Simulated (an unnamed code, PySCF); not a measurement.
# The cost of calculations on C5H7N

C5H7N (SMILES Cc1cc[nH]c1) has 13 atoms, and is taken here as neutral and with spin multiplicity 1. A run at the CCSD(T)/def2-TZVPP level (284 basis functions) needed 5.0 min in the unnamed code, on 4 threads of an Arm Neoverse V1.

Neighbour distances: C–N 1.36 to 1.37 Å, C–C 1.37 to 1.49 Å, N–H 1.00 Å, C–H 1.08 to 1.09 Å. Single points, computed with the unnamed code. Hardware for each run: 4 threads of an Arm Neoverse V1.

| Method | Basis | Energy (hartree) | Correlation energy (hartree) | HOMO–LUMO gap (eV) | Dipole (D) | Wall time | Notes |
| --- | --- | --- | --- | --- | --- | --- | --- |
| LDA | def2-TZVPP (284 functions) | −247.33555 | – | 5.11 | – | 2.0 s |  |
| revPBE-D4 | def2-TZVPP (284 functions) | −249.54730 | – | 5.16 | – | 2.6 s |  |
| B97M-V | def2-TZVPP (284 functions) | −249.58131 | – | 5.51 | – | 10 s |  |
| r²SCAN-D4 | def2-TZVPP (284 functions) | −249.43718 | – | 5.49 | 1.69 | 6.0 s | also forces |
| HSE06-D4 | def2-TZVPP (284 functions) | −249.27849 | – | 6.33 | – | 3.7 s |  |
| PBE0-D4 | def2-TZVPP (284 functions) | −249.29338 | – | 7.10 | – | 3.2 s |  |
| r²SCAN0-D4 | def2-TZVPP (284 functions) | −249.41052 | – | 7.33 | – | 6.0 s |  |
| B2PLYP | def2-TZVPP (284 functions) | −249.36113 | – | – | – | 7.5 s | 6 frozen orbitals |
| MP2 | def2-QZVPP (552 functions) | −249.03956 | −1.08566 | – | – | 34 s | 6 frozen orbitals |
| RPA@PBE | def2-TZVPP (284 functions) | −249.51318 | −1.62162 | – | – | 7.0 s | 6 frozen orbitals |
| CCSD(T) | def2-TZVPP (284 functions) | −249.04043 | −1.09771 | – | – | 5.0 min | 6 frozen orbitals |

On like hardware and at like settings, B2PLYP/def2-TZVPP took about 3.7 times as long as LDA/def2-TZVPP, RPA@PBE/def2-TZVPP about 3.4 times and CCSD(T)/def2-TZVPP about 150 times. No ratio to LDA/def2-TZVPP is drawn for r²SCAN-D4/def2-TZVPP or MP2/def2-QZVPP, since the runs differ in settings.

Another geometry was used too. Neighbour distances: C–N 1.36 Å, C–C 1.37 to 1.49 Å, N–H 1.01 Å, C–H 1.07 to 1.09 Å. Single points, run with PySCF 2.14.0. Settings: cc-pVDZ (119 functions).

| Method | Energy (hartree) | Correlation energy (hartree) | HOMO–LUMO gap (eV) | Dipole (D) | Notes |
| --- | --- | --- | --- | --- | --- |
| PBE | −249.17470 | – | 5.30 | 1.78 |  |
| TPSS | −249.54681 | – | 5.47 | 1.79 |  |
| PBE0 | −249.20780 | – | 7.34 | 1.78 |  |
| B2PLYP | −249.22309 | – | – | – | 6 frozen orbitals |
| CCSD(T) | −248.78211 | −0.91369 | – | – | 6 frozen orbitals |

Neighbour distances at the start: C–N 1.38 Å, C–C 1.39 to 1.50 Å, N–H 1.02 Å, C–H 1.10 to 1.11 Å. Geometry optimisations, run with the unnamed code. Each one ran with 4 threads of an Intel Xeon at 2.5 GHz (Skylake/Cascade Lake).

| Method | Basis | Energy (hartree) | Dipole (D) | Wall time |
| --- | --- | --- | --- | --- |
| PBE-D4 | def2-SVP (119 functions) | −248.99972 | 1.81 | 25 s |
| r²SCAN-D4 | def2-TZVPP (284 functions) | −249.43731 | 1.67 | 1.8 min |
| B3LYP-D4 | def2-TZVPP (284 functions) | −249.60515 | 1.66 | 2.5 min |

No ratio to PBE-D4/def2-SVP is drawn for r²SCAN-D4/def2-TZVPP or B3LYP-D4/def2-TZVPP, since the runs differ in settings.

The CCSD(T)/def2-TZVPP run was launched with `dft run in.yaml --threads 4 --pin off --events-out ev --progress --plain --max-ram 10444MiB`.

Each time is the wall time of a single run on a host shared with other jobs, which makes it rough. The unnamed code was a development build of December 2026, and later builds may differ in speed. Unless noted, its times include a search for a lower state from other starts. Results belong to these settings; their convergence is not shown here.
